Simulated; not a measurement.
# CH5NOSn: results and run times by method

CH5NOSn (SMILES C[O][Sn][NH2]) has 9 atoms, and is taken here as neutral and with spin multiplicity 1. A run at the CCSD(T)/def2-SVP level (93 basis functions) finished in 54 s, on 1 thread of an Arm Neoverse V1. Every run below took under five minutes.

Neighbour distances include: Sn–O 1.98 Å, Sn–N 2.02 Å, C–O 1.40 Å, N–H 1.01 Å. Single points, run with an electronic-structure code. Settings: def2-SVP (93 functions); core potential. Each one ran with 1 thread of an Arm Neoverse V1.

| Method | Energy (hartree) | Correlation energy (hartree) | HOMO–LUMO gap (eV) | Wall time | Notes |
| --- | --- | --- | --- | --- | --- |
| PBE | −385.07302 | – | 3.59 | 9.0 s |  |
| revPBE | −385.27037 | – | 3.60 | 9.0 s |  |
| r²SCAN | −385.26073 | – | 3.96 | 17 s |  |
| HF | −383.31958 | – | 10.75 | 4.5 s |  |
| B3LYP | −385.35187 | – | 5.17 | 10 s |  |
| PBE0 | −385.08682 | – | 5.66 | 11 s |  |
| ωB97M-V | −385.15346 | – | 9.70 | 89 s |  |
| B2PLYP | −384.83100 | – | – | 15 s | 7 frozen orbitals |
| MP2 | −383.91858 | −0.59899 | – | 5.4 s | 7 frozen orbitals |
| CCSD(T) | −383.97387 | −0.65429 | – | 54 s | 7 frozen orbitals |

With matching settings and hardware, r²SCAN took about 1.9 times as long as PBE, ωB97M-V about 9.8 times and MP2 about 0.60 times. A ratio under one can come from fewer iterations or a quieter host. No ratio to PBE is drawn for B2PLYP or CCSD(T), since the runs differ in settings. MP2 gives 92 % of the correlation energy of CCSD(T).

The CCSD(T) run was launched with `dft run in.yaml --threads 1 --pin off --max-ram 2610MiB --events-out events.jsonl --progress --plain --runs-dir runs`.

Times are wall-clock times, each measured once on a host shared with other jobs, which makes it rough. The times of the program are those of a development build of December 2026. Unless noted, its times include a search for a lower state from other starts. The results hold for the settings shown, and need not be converged.
